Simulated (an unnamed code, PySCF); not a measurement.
# The cost of calculations on C7H7ClO

C7H7ClO (SMILES COc1cccc(Cl)c1) has 16 atoms, and is taken here as neutral and with spin multiplicity 1. A run at the CCSD(T)/def2-SVP level (165 basis functions) needed 3.0 min in the unnamed code, on 2 threads of an Intel Xeon at 2.5 GHz (Skylake/Cascade Lake).

Neighbour distances: C–Cl 1.75 Å, C–O 1.36 to 1.41 Å, C–C 1.39 to 1.41 Å, C–H 1.09 to 1.10 Å. Single points, computed with the unnamed code. Each one ran with 2 threads of an Intel Xeon at 2.5 GHz (Skylake/Cascade Lake).

| Method | Basis | Energy (hartree) | Correlation energy (hartree) | Wall time | Notes |
| --- | --- | --- | --- | --- | --- |
| MP2 | def2-TZVPP (388 functions) | −805.17764 | −1.53876 | 71 s | 13 frozen orbitals |
| CCSD(T) | def2-SVP (165 functions) | −804.43977 | −1.34371 | 3.0 min | 13 frozen orbitals |

No cost ratio is given, since the runs differ in settings.

Another geometry was used too. Neighbour distances: C–Cl 1.73 Å, C–O 1.36 to 1.41 Å, C–C 1.38 to 1.40 Å, C–H 1.08 to 1.09 Å. NMR calculation with field gradients, computed with PySCF 2.14.0 (with in-house routines). Settings: pcSseg-1 (195 functions); density fitting; PBE0. Result: mean C shielding 63.1 ppm, mean H shielding 25.98 ppm, HOMO–LUMO gap 6.20 eV.

Neighbour distances: C–Cl 1.73 Å, C–O 1.36 to 1.41 Å, C–C 1.38 to 1.40 Å, C–H 1.08 to 1.09 Å. Single point, run with the unnamed code. Settings: def2-SVP (165 functions); no search from other starts. r²SCAN-D4 took 9.3 s on 2 threads of an Intel Xeon at 2.5 GHz (Skylake/Cascade Lake). Result: energy −805.75026 hartree, HOMO–LUMO gap 4.64 eV.

The CCSD(T)/def2-SVP run was launched with `dft run input.yaml --threads 2 --pin off --max-ram 5220MiB --events-out events.jsonl --progress --plain --runs-dir runs`.

Each time is the wall time of a single run on a host shared with other jobs, which makes it rough. The unnamed code was a development build of December 2026, and later builds may differ in speed. Unless noted, its times include a search for a lower state from other starts. Results belong to these settings; their convergence is not shown here.
